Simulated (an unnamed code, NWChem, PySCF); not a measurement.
# CH2ClIO: results and run times by method

CH2ClIO (SMILES OC(Cl)I) has 6 atoms, and is taken here as neutral and with spin multiplicity 1. A run at the CCSD(T)/def2-TZVPP level (182 basis functions) needed 1.9 min in the unnamed code, on 2 threads of an Arm Neoverse V1.

Neighbour distances include: C–I 2.18 Å, C–Cl 1.78 Å, C–O 1.35 Å, O–H 0.96 Å. Single points, computed with the unnamed code. Settings: core potential. Hardware for each run: 2 threads of an Arm Neoverse V1.

| Method | Basis | Energy (hartree) | Correlation energy (hartree) | HOMO–LUMO gap (eV) | Dipole (D) | Wall time | Notes |
| --- | --- | --- | --- | --- | --- | --- | --- |
| LDA | def2-TZVPP (182 functions) | −869.70740 | – | 3.83 | – | 1.4 s |  |
| revPBE-D4 | def2-TZVPP (182 functions) | −872.43857 | – | 3.90 | – | 2.4 s |  |
| B97M-V | def2-TZVPP (182 functions) | −872.33707 | – | 4.40 | – | 12 s |  |
| r²SCAN-D4 | def2-TZVPP (182 functions) | −872.52580 | – | 4.30 | 0.95 | 7.0 s | also forces |
| CAM-B3LYP-D4 | def2-TZVPP (182 functions) | −872.47150 | – | 8.30 | – | 4.4 s |  |
| HSE06-D4 | def2-TZVPP (182 functions) | −872.22413 | – | 5.18 | – | 4.3 s |  |
| PBE0-D4 | def2-TZVPP (182 functions) | −872.23887 | – | 5.95 | – | 3.7 s |  |
| PBE-QIDH | def2-TZVPP (182 functions) | −871.97993 | – | – | – | 7.5 s | 11 frozen orbitals |
| MP2 | def2-QZVPP (326 functions) | −871.43915 | −1.32158 | – | – | 17 s | 11 frozen orbitals |
| RPA@PBE | def2-TZVPP (182 functions) | −871.61057 | −1.56049 | – | – | 6.5 s | 11 frozen orbitals |
| CCSD(T) | def2-TZVPP (182 functions) | −871.22596 | −1.12769 | – | – | 1.9 min | 11 frozen orbitals |

On like hardware and at like settings, PBE-QIDH/def2-TZVPP took about 5.2 times as long as LDA/def2-TZVPP, RPA@PBE/def2-TZVPP about 4.5 times and CCSD(T)/def2-TZVPP about 79 times. No ratio to LDA/def2-TZVPP is drawn for r²SCAN-D4/def2-TZVPP or MP2/def2-QZVPP, since the runs differ in settings.

Neighbour distances include: C–I 2.18 Å, C–Cl 1.78 Å, C–O 1.35 Å, O–H 0.96 Å. Single points, run with PySCF 2.14.0.

| Method | Basis | Energy (hartree) | Correlation energy (hartree) | HOMO–LUMO gap (eV) | Dipole (D) | Hardware | Notes |
| --- | --- | --- | --- | --- | --- | --- | --- |
| PBE | def2-SVP (82 functions) | −871.86193 | – | 3.92 | 0.97 | 1 thread, Arm Neoverse V2 | core potential; also forces |
| r²SCAN | 6-311++G** (158 functions) | −7656.00706 | – | 4.25 | 0.81 | 1 thread, AMD EPYC (Zen 3) | sfX2C; density fitting; Cartesian functions |
| HF | def2-SVP (82 functions) | −869.78729 | – | 12.27 | 0.63 | 1 thread, Arm Neoverse V2 | core potential; also forces |
| PBE0 | def2-SVP (82 functions) | −871.92582 | – | 6.01 | 0.84 | 1 thread, Arm Neoverse V2 | core potential; also forces |
| MP2 | STO-3G (48 functions) | −7417.76944 | −0.10984 | – | – | 1 thread, Arm Neoverse V2 | 25 frozen orbitals; also forces |
| CCSD | STO-3G (48 functions) | −7417.79596 | −0.13636 | – | – | 1 thread, Arm Neoverse V2 | 25 frozen orbitals |

At the same numerical settings on the same kind of machine, PBE0/def2-SVP took about as long as PBE/def2-SVP. No ratio to PBE/def2-SVP is drawn for r²SCAN/6-311++G**, MP2/STO-3G or CCSD/STO-3G, since the runs differ in hardware or settings. MP2/STO-3G gives 81 % of the correlation energy of CCSD/STO-3G.

The geometry is the same as just above. Single points, run with NWChem 7.3.0. Each run used 1 thread of an Intel Xeon 6975P-C (Granite Rapids).

| Method | Basis | Energy (hartree) | Correlation energy (hartree) | HOMO–LUMO gap (eV) | Dipole (D) | Notes |
| --- | --- | --- | --- | --- | --- | --- |
| PBE | def2-SVP (82 functions) | −871.86193 | – | – | – | core potential; also forces |
| HF | STO-3G (48 functions) | −7417.65960 | – | 14.19 | 1.23 | also forces |
| M06-2X | def2-SVP (82 functions) | −872.04893 | – | 8.05 | 0.78 | core potential; also forces |
| MP2 | STO-3G (48 functions) | −7417.76944 | −0.10984 | – | – | 25 frozen orbitals; also forces |
| CCSD | STO-3G (48 functions) | −7417.79596 | −0.13636 | – | – | 25 frozen orbitals |

MP2/STO-3G gives 81 % of the correlation energy of CCSD/STO-3G.

The CCSD(T)/def2-TZVPP run was launched with `dft run in.yaml --threads 2 --pin off --events-out ev --progress --plain --max-ram 4352MiB`.

Each time is the wall time of a single run on a host shared with other jobs, which makes it rough. The times of the unnamed code are those of a development build of December 2026. Unless noted, its times include a search for a lower state from other starts. Results belong to these settings; their convergence is not shown here.
